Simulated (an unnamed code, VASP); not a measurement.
# What PBE and HSE06 cost for SrAl15O23

The system is a supercell of composition SrAl15O23 with a charge of +1 per cell. A run at the HSE06 level (39 atoms, 1×1×1 shifted k mesh) needed 15 s in the unnamed code, on 8 threads of an Arm Neoverse V2, building on an earlier run.

Cell: 39 atoms, edges of 5.181, 10.361 and 10.361 Å, angles of 55.3°, 8.98 Å³ per atom. Single points with forces, computed with the unnamed code. Settings: a 1×1×1 shifted k mesh; no spin polarisation. Hardware for each run: 8 threads of an Arm Neoverse V2.

| Method | Basis | Gap (eV) | Largest force (eV/Å) | Wall time | Notes |
| --- | --- | --- | --- | --- | --- |
| PBE | PAW (an earlier set), 550 eV | 4.40 | 0.013 | 2.5 s |  |
| r²SCAN | PAW (an earlier set), 500 eV | 5.02 | 0.206 | 3.5 s |  |
| HSE06 | PAW (an earlier set), 420 eV | 6.06 | 0.274 | 15 s | started from an earlier run; also populations and analysis of states |

No ratio to PBE is drawn for r²SCAN or HSE06, since the runs differ in settings.

The cell is the same as above. Single points with forces and stress, run with VASP 6.6.1. Settings: no spin polarisation. Each run used 1 MPI rank on an Intel Xeon.

| Method | Basis | k mesh | Largest force (eV/Å) | Notes |
| --- | --- | --- | --- | --- |
| PBE | PAW (Al, O, Sr_sv), 520 eV | 1×1×1 | 0.816 |  |
| r²SCAN | PAW (Al, O, Sr_sv), 580 eV | 1×1×1 shifted | 0.293 | symmetry off |
| HSE06 | PAW (Al, O, Sr_sv), 520 eV | 1×1×1 shifted | 0.275 | PRECFOCK = Fast; symmetry off |

The HSE06 (unnamed code) run was launched with `dft run input.yaml --threads 8 --pin off --max-ram 19783MiB --backend cpu --events-out ev --progress --plain --runs-dir out`.

Each time is the wall time of a single run on a shared host, where other jobs can slow it. The times of the unnamed code are those of a development build of December 2026. Gaps lie between the cell's highest filled and lowest empty level on the k mesh. The 1×1×1 mesh is coarse, and a denser one would cost more. Results belong to these settings; their convergence is not shown here.
